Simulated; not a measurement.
# AlC127: results and run times by method

The system is a supercell of composition AlC127 with a charge of −1 per cell. A run at the HSE06 level (128 atoms, 1×1×1 shifted k mesh) finished in 22 s, on one NVIDIA GB300 GPU and 8 threads of an Arm Neoverse V2. Every run below took under a minute.

Cell: 128 atoms, edges of 10.052 Å, angles of 60°, 5.61 Å³ per atom. Single point with forces, populations and analysis of states, computed with an electronic-structure code. Settings: plane waves to 420 eV with PAW; a 1×1×1 shifted k mesh; no spin polarisation; symmetry off. HSE06 took 22 s on one NVIDIA GB300 GPU and 8 threads of an Arm Neoverse V2. Result: gap 5.29 eV, largest force 0.231 eV/Å.

Starting cell: 128 atoms, edges of 10.052 Å, angles of 60°, 5.61 Å³ per atom. Its atoms' positions may differ from those above. Relaxation of the atoms, run with an electronic-structure code. Further output: populations. Settings: plane waves to 420 eV with PAW; a 1×1×1 shifted k mesh; no spin polarisation; symmetry off. PBEsol took 7.2 s on one NVIDIA GB300 GPU and 8 threads of an Arm Neoverse V2. Result: gap 3.88 eV.

The HSE06 run was launched with `dft run in.yaml --threads 8 --pin off --max-ram 118750MiB --runs-dir r --events-out ev --progress --plain --backend cuda --devices 0,`.

Times are wall-clock times, each measured once on a host shared with other jobs, which makes it rough. Other jobs may have used the GPU too. The program was a development build of December 2026, and later builds may differ in speed. Gaps lie between the cell's highest filled and lowest empty level on the k mesh. The 1×1×1 mesh is coarse, and a denser one would cost more. The results hold for the settings shown, and need not be converged.
